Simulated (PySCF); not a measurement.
# The cost of calculations on C5H5FO

C5H5FO (SMILES CC(=O)C1(F)C=C1) has 12 atoms, and is taken here as neutral and with spin multiplicity 1. An NMR calculation at the PBE0/pcSseg-1 level (144 basis functions) needed 19 s in PySCF, on 1 thread of an Arm Neoverse V1. Every run below took under a minute.

Neighbour distances: C–F 1.39 Å, C–O 1.21 Å, C–C 1.30 to 1.50 Å, C–H 1.06 to 1.09 Å. NMR calculations, run with PySCF 2.14.0 (with in-house routines). Settings: pcSseg-1 (144 functions); density fitting. Each run used 1 thread of an Arm Neoverse V1.
- PBE0 (also field gradients and fields on a grid): 19 s; mean C shielding 73.2 ppm, mean H shielding 27.30 ppm, HOMO–LUMO gap 6.66 eV
- X3LYP (continuum solvent, chloroform): 14 s; mean C shielding 66.7 ppm, mean H shielding 27.27 ppm, HOMO–LUMO gap 6.49 eV

No ratio is drawn from the two times, since the runs differ in settings.

Each time is the wall time of a single run on a host shared with other jobs, which makes it rough. The results hold for the settings shown, and need not be converged.
